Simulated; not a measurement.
The cost of calculations on AlSiH3SeF

AlSiH3SeF has 7 atoms, and is taken here as neutral and with spin multiplicity 2. A run at the r²SCAN-D4/def2-SVP level (97 basis functions) finished in 3.6 s, on 2 threads of an Arm Neoverse V2. Every run below took under ten seconds.

Neighbour distances include: Si–Se 2.15 Å, Al–Se 2.74 Å, Al–Si 2.75 Å, Al–F 1.67 Å. Single points, computed with an electronic-structure code. Settings: unrestricted. Hardware for each run: 2 threads of an Arm Neoverse V2.

Method     Basis                    Energy (hartree)  Wall time  Notes
r²SCAN-D4  def2-SVP (97 functions)  −3034.51462       3.6 s      no search from other starts
HF         STO-3G (44 functions)    −2997.92723       0.62 s

No cost ratio is given, since the runs differ in settings.

The r²SCAN-D4/def2-SVP run was launched with:
    dft run input.yaml --threads 2 --pin off --max-ram 4350MiB --events-out events.jsonl --progress --plain --runs-dir runs

Each time is the wall time of a single run on a host shared with other jobs, which makes it rough. The program was a development build of December 2026, and later builds may differ in speed. Unless noted, its times include a search for a lower state from other starts. The results hold for the settings shown, and need not be converged.
